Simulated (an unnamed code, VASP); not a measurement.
# GaAl2N3 at 2 levels of theory: results, times and hardware

The system is a crystal of composition GaAl2N3. A relaxation of cell and atoms at the r²SCAN+rVV10 level (6 atoms, 8×8×4 k mesh) took 64 min in VASP, with 1 MPI rank on an Intel Xeon.

Starting cell: 6 atoms, space group P-4m2, edges of 2.767, 2.767 and 8.996 Å, angles of 90°, 11.48 Å³ per atom. Relaxation of cell and atoms, computed with VASP 6.6.1. Settings: plane waves to 660 eV with PAW (Al, Ga_d, N); an 8×8×4 k mesh; no spin polarisation. r²SCAN+rVV10 took 64 min with 1 MPI rank on an Intel Xeon. Result: relaxed volume 11.23 Å³/atom, no gap.

The time of r²SCAN+rVV10 includes a first relaxation with PBE, which took 19 min.

Starting cell: 6 atoms, space group P1, edges of 2.782, 2.745 and 9.118 Å, angles of 91.9°, 91.9° and 91°, 11.59 Å³ per atom. Relaxation of cell and atoms, run with the unnamed code. Settings: plane waves to 420 eV with PAW; a 6×6×2 k mesh; no spin polarisation; PBEsol. Result: relaxed volume 8.67 Å³/atom, gap 2.55 eV.

Each step of the r²SCAN+rVV10 run was launched with `mpirun -np 1 vasp_std > vasp.out`.

Each time is the wall time of a single run on a host shared with other jobs, which makes it rough. Gaps are read on the k mesh, which can miss the band edges. The results hold for the settings shown, and need not be converged.
